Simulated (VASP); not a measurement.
# How long does r²SCAN take for SnOCl?

The system is a crystal of composition SnOCl. A run at the r²SCAN level (6 atoms, 9×9×5 k mesh) took 8.7 min in VASP, with 1 MPI rank on an AMD EPYC (Zen 5).

Cell: 6 atoms, space group P4/nmm, edges of 3.875, 3.875 and 6.888 Å, angles of 90°, 17.24 Å³ per atom. Single point with forces, stress and fields on a grid, computed with VASP 6.6.1. Settings: plane waves to 660 eV with PAW (Cl, O, Sn_d); a 9×9×5 k mesh; no spin polarisation. r²SCAN took 8.7 min with 1 MPI rank on an AMD EPYC (Zen 5). Result: no gap, pressure −2.1 GPa, largest force 0.502 eV/Å.

The forces show that the atoms are well away from equilibrium. The time of r²SCAN includes a first step with PBE, which took 1.9 min.

Another cell: 6 atoms, space group P4/nmm, edges of 3.951, 3.951 and 6.697 Å, angles of 90°, 17.42 Å³ per atom. Single point with forces, stress and fields on a grid, run with VASP 6.6.1. Settings: plane waves to 520 eV with PAW (Cl, O, Sn_d); a 6×6×4 k mesh; no spin polarisation. PBE took 80 s with 1 MPI rank on an Intel Xeon Platinum 8481C (Sapphire Rapids). Result: no gap, pressure −2.3 GPa, largest force 0.955 eV/Å.

The forces show that the atoms are well away from equilibrium.

Each step of the r²SCAN run was launched with `mpirun -np 1 vasp_std > vasp.out`.

Times are wall-clock times, each measured once on a shared host, where other jobs can slow it. The results hold for the settings shown, and need not be converged.
